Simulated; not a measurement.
# How long does CCSD(T) take for CH4AlBO?

CH4AlBO has 8 atoms, and is taken here as neutral and with spin multiplicity 1. A run at the CCSD(T)/def2-TZVPP level (191 basis functions) needed 48 s, on 2 threads of an Arm Neoverse V1.

Neighbour distances include: Al–B 2.12 Å, C–O 1.14 Å, B–C 1.47 Å, Al–H 1.59 Å. Single points, run with an electronic-structure code. Each one ran with 2 threads of an Arm Neoverse V1.

| Method | Basis | Energy (hartree) | Correlation energy (hartree) | HOMO–LUMO gap (eV) | Dipole (D) | Wall time | Notes |
| --- | --- | --- | --- | --- | --- | --- | --- |
| LDA | def2-TZVPP (191 functions) | −380.79823 | – | 3.83 | – | 1.2 s |  |
| BLYP-D4 | def2-TZVPP (191 functions) | −383.03202 | – | 3.90 | – | 2.2 s |  |
| B97M-V | def2-TZVPP (191 functions) | −382.99271 | – | 4.37 | – | 9.0 s |  |
| r²SCAN-D4 | def2-TZVPP (191 functions) | −382.94967 | – | 4.38 | 0.30 | 5.5 s | also forces |
| HSE06-D4 | def2-TZVPP (191 functions) | −382.76010 | – | 5.00 | – | 3.1 s |  |
| LC-ωPBE | def2-TZVPP (191 functions) | −382.86627 | – | 10.29 | – | 2.6 s |  |
| PBE0-D4 | def2-TZVPP (191 functions) | −382.77393 | – | 5.76 | – | 3.1 s |  |
| B2PLYP | def2-TZVPP (191 functions) | −382.82414 | – | – | – | 5.5 s | 8 frozen orbitals |
| MP2 | def2-QZVPP (361 functions) | −382.32349 | −0.61726 | – | – | 18 s | 8 frozen orbitals |
| RPA@PBE | def2-TZVPP (191 functions) | −382.61703 | −0.97393 | – | – | 4.8 s | 8 frozen orbitals |
| CCSD(T) | def2-TZVPP (191 functions) | −382.32542 | −0.63270 | – | – | 48 s | 8 frozen orbitals |

At the same numerical settings on the same kind of machine, B2PLYP/def2-TZVPP took about 4.4 times as long as LDA/def2-TZVPP, RPA@PBE/def2-TZVPP about 3.8 times and CCSD(T)/def2-TZVPP about 38 times. No ratio to LDA/def2-TZVPP is drawn for r²SCAN-D4/def2-TZVPP or MP2/def2-QZVPP, since the runs differ in settings.

The CCSD(T)/def2-TZVPP run was launched with `dft run in.yaml --threads 2 --pin off --events-out ev --progress --plain --max-ram 4352MiB`.

Each time is the wall time of a single run on a host shared with other jobs, which makes it rough. The program was a development build of December 2026, and later builds may differ in speed. Unless noted, its times include a search for a lower state from other starts. Results belong to these settings; their convergence is not shown here.
